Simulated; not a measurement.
# Timings for K8Cl8: PBE, PBE-QIDH and more

K8Cl8 has 16 atoms, and is taken here as neutral and with spin multiplicity 1. A run at the PBE-QIDH/6-31G level (320 basis functions) took 2.1 min, on 4 threads of an Intel Xeon at 2.5 GHz. Every run below took under five minutes.

Neighbour distances: K–K 4.11 to 4.31 Å, K–Cl 2.98 to 3.12 Å. Single points, computed with an electronic-structure code. Each one ran with 4 threads of an Intel Xeon at 2.5 GHz.
- PBE-D4 (def2-SVP, 336 functions; no search from other starts; started from an earlier run): 36 s; energy −8477.07429 hartree, HOMO–LUMO gap 4.45 eV
- r²SCAN-D4 (def2-SVP, 336 functions; no search from other starts; started from an earlier run; also forces): 95 s; energy −8479.88161 hartree, HOMO–LUMO gap 5.35 eV
- HF (6-31G, 320 functions; no search from other starts): 58 s; energy −8469.93176 hartree, HOMO–LUMO gap 10.76 eV
- B3LYP-D4 (6-31G, 320 functions; no search from other starts): 83 s; energy −8481.91208 hartree, HOMO–LUMO gap 6.04 eV
- PBE0-D4 (def2-SVP, 336 functions; no search from other starts; started from an earlier run; also forces): 74 s; energy −8477.79873 hartree, HOMO–LUMO gap 6.33 eV
- PBE-QIDH (6-31G, 320 functions; 80 frozen orbitals): 2.1 min; energy −8477.10439 hartree

On like hardware and at like settings, B3LYP-D4/6-31G took about 1.4 times as long as HF/6-31G. No ratio to HF/6-31G is drawn for PBE0-D4/def2-SVP or PBE-QIDH/6-31G, since the runs differ in settings.

The PBE-QIDH/6-31G run was launched with `dft run in.yaml --threads 4 --pin off --events-out ev --progress --plain --max-ram 6963MiB`.

Each time is the wall time of a single run on a host shared with other jobs, which makes it rough. The program was a development build of December 2026, and later builds may differ in speed. Unless noted, its times include a search for a lower state from other starts. Results belong to these settings; their convergence is not shown here.
